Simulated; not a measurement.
# Timings for CH5AlMgSn: r²SCAN, CCSD(T) and more

CH5AlMgSn has 9 atoms, and is taken here as neutral and with spin multiplicity 1. A run at the CCSD(T)/def2-SVP level (101 basis functions) finished in 13 s, on 2 threads of an Arm Neoverse V1. Every run below took under a minute.

Neighbour distances include: Al–Sn 2.73 Å, Mg–Sn 2.78 Å, Sn–C 2.22 Å, Mg–Al 3.24 Å. Single points, computed with an electronic-structure code. Settings: core potential. Hardware for each run: 2 threads of an Arm Neoverse V1.

| Method | Basis | Energy (hartree) | Correlation energy (hartree) | Wall time | Notes |
| --- | --- | --- | --- | --- | --- |
| MP2 | def2-TZVPP (225 functions) | −696.43304 | −0.78796 | 10 s | 11 frozen orbitals |
| CCSD(T) | def2-SVP (101 functions) | −695.85907 | −0.42244 | 13 s | 11 frozen orbitals |

No cost ratio is given, since the runs differ in settings.

Another geometry was used too. Neighbour distances include: Al–Sn 2.65 Å, Mg–Sn 2.58 Å, Sn–C 2.29 Å, Mg–Al 2.86 Å. Single point, computed with an electronic-structure code. Settings: def2-SVP (101 functions); no search from other starts; core potential. r²SCAN-D4 took 2.5 s on 2 threads of an Arm Neoverse V1. Result: energy −697.69880 hartree.

The CCSD(T)/def2-SVP run was launched with `dft run input.yaml --threads 2 --pin off --max-ram 4350MiB --events-out events.jsonl --progress --plain --runs-dir runs`.

Times are wall-clock times, each measured once on a host shared with other jobs, which makes it rough. The program was a development build of December 2026, and later builds may differ in speed. Unless noted, its times include a search for a lower state from other starts. Results belong to these settings; their convergence is not shown here.
